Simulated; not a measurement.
# The cost of calculations on CH4AlFSi

CH4AlFSi has 8 atoms, and is taken here as neutral and with spin multiplicity 1. A run at the CCSD(T)/def2-TZVPP level (202 basis functions) took 49 s, on 2 threads of an AMD EPYC 7B13 (Zen 3). Every run below took under a minute.

Neighbour distances include: Al–Si 2.52 Å, Al–F 1.66 Å, Si–C 1.91 Å, Al–H 1.60 Å. Single points, run with an electronic-structure code. Settings: def2-TZVPP (202 functions). Hardware for each run: 2 threads of an AMD EPYC 7B13 (Zen 3).
- PBE-D4: 1.8 s; energy −671.92724 hartree
- r²SCAN-D4: 3.5 s; energy −672.23616 hartree
- B3LYP-D4: 2.4 s; energy −672.41990 hartree
- PBE0-D4: 2.6 s; energy −671.98126 hartree, HOMO–LUMO gap 2.83 eV
- ωB97M-V: 8.5 s; energy −672.27472 hartree
- CCSD(T) (12 frozen orbitals): 49 s; energy −671.23953 hartree, correlation energy −0.66573 hartree

On like hardware and at like settings, r²SCAN-D4 took about 1.9 times as long as PBE-D4, ωB97M-V about 4.7 times and CCSD(T) about 27 times.

The CCSD(T) run was launched with `dft run in.yaml --threads 2 --pin off --events-out ev --progress --plain --max-ram 4352MiB`.

Each time is the wall time of a single run on a host shared with other jobs, which makes it rough. The times of the program are those of a development build of December 2026. Unless noted, its times include a search for a lower state from other starts. Results belong to these settings; their convergence is not shown here.
